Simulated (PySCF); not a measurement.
# How long does PBE0 take for C8H16Si?

C8H16Si (SMILES CC(C)(C)C1C=CC[SiH2]1) has 25 atoms, and is taken here as neutral and with spin multiplicity 1. An NMR calculation at the PBE0/pcSseg-1 level (240 basis functions) finished in 2.1 min in PySCF, on 1 thread of an Arm Neoverse N1.

Neighbour distances: Si–C 1.90 to 1.92 Å, C–C 1.34 to 1.55 Å, Si–H 1.50 Å, C–H 1.10 to 1.11 Å. NMR calculations, run with PySCF 2.14.0 (with in-house routines). Settings: pcSseg-1 (240 functions); density fitting. Each run used 1 thread of an Arm Neoverse N1.
- PBE0 (also field gradients and fields on a grid): 2.1 min; mean C shielding 125.7 ppm, mean H shielding 29.10 ppm, HOMO–LUMO gap 7.45 eV
- ωB97X-D: 2.0 min; mean C shielding 126.2 ppm, mean H shielding 29.25 ppm, HOMO–LUMO gap 11.08 eV

No ratio is drawn from the two times, since the runs differ in settings.

Each time is the wall time of a single run on a shared host, where other jobs can slow it. Results belong to these settings; their convergence is not shown here.
